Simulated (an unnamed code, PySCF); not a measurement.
# C3F8: results and run times by method

C3F8 (SMILES FC(F)(F)C(F)(F)C(F)(F)F) has 11 atoms, and is taken here as neutral and with spin multiplicity 1. A run at the CCSD(T)/def2-TZVPP level (341 basis functions) needed 33 s in the unnamed code, on one NVIDIA H100 GPU and 2 threads of an AMD EPYC 7R13 (Zen 3).

Neighbour distances: C–F 1.33 to 1.34 Å, C–C 1.55 Å. Single points, run with the unnamed code. Each run used one NVIDIA H100 GPU and 2 threads of an AMD EPYC 7R13 (Zen 3).

| Method | Basis | Energy (hartree) | Correlation energy (hartree) | HOMO–LUMO gap (eV) | Dipole (D) | Wall time | Notes |
| --- | --- | --- | --- | --- | --- | --- | --- |
| LDA | def2-TZVPP (341 functions) | −907.43908 | – | 8.74 | – | 2.3 s |  |
| BLYP-D4 | def2-TZVPP (341 functions) | −913.39646 | – | 8.99 | – | 2.3 s |  |
| B97M-V | def2-TZVPP (341 functions) | −913.19326 | – | 9.97 | – | 5.5 s |  |
| r²SCAN-D4 | def2-TZVPP (341 functions) | −913.10169 | – | 9.70 | 0.13 | 2.6 s | also forces |
| HSE06-D4 | def2-TZVPP (341 functions) | −912.56439 | – | 11.18 | – | 2.6 s |  |
| PBE0-D4 | def2-TZVPP (341 functions) | −912.60149 | – | 11.99 | – | 5.5 s |  |
| ωB97X-V | def2-TZVPP (341 functions) | −913.18449 | – | 16.87 | – | 6.0 s |  |
| B2PLYP | def2-TZVPP (341 functions) | −912.96123 | – | – | – | 6.0 s | 11 frozen orbitals |
| MP2 | def2-QZVPP (627 functions) | −912.22357 | −2.66219 | – | – | 5.0 s | 11 frozen orbitals |
| RPA@PBE | def2-TZVPP (341 functions) | −913.00280 | −3.62554 | – | – | 4.0 s | 11 frozen orbitals |
| CCSD(T) | def2-TZVPP (341 functions) | −912.04638 | −2.52357 | – | – | 33 s | 11 frozen orbitals |

No ratio to LDA/def2-TZVPP is drawn for the higher levels, because of different settings or a GPU on a shared host.

Another geometry was used too. Neighbour distances: C–F 1.32 to 1.34 Å, C–C 1.54 Å. Single points, computed with PySCF 2.14.0. Settings: density fitting. Each run used 4 threads of an Intel Xeon 6975P-C (Granite Rapids).

| Method | Basis | Energy (hartree) | Correlation energy (hartree) | HOMO–LUMO gap (eV) | Dipole (D) | Notes |
| --- | --- | --- | --- | --- | --- | --- |
| PBE-D4 | def2-TZVPP (341 functions) | −912.60587 | – | 8.93 | 0.10 |  |
| r²SCAN-D4 | def2-TZVPP (341 functions) | −913.10155 | – | 9.72 | 0.11 |  |
| PBE0-D4 | def2-TZVPP (341 functions) | −912.60147 | – | 12.01 | 0.10 |  |
| PBE-QIDH | def2-TZVPP (341 functions) | −912.48039 | – | – | – | 11 frozen orbitals |
| MP2 | def2-TZVPP (341 functions) | −911.95946 | −2.43641 | – | – | 11 frozen orbitals |
| CCSD(T) | def2-SVP (154 functions) | −910.30097 | −1.90987 | – | – | 11 frozen orbitals |

The CCSD(T)/def2-TZVPP run was launched with `dft run in.yaml --threads 2 --pin off --events-out ev --progress --plain --max-ram 22528MiB --backend cuda --devices 0, --max-vram 18GiB`.

Times are wall-clock times, each measured once on a shared host, where other jobs can slow it. Other jobs may have used the GPU too. The times of the unnamed code are those of a development build of December 2026. Unless noted, its times include a search for a lower state from other starts. The results hold for the settings shown, and need not be converged.
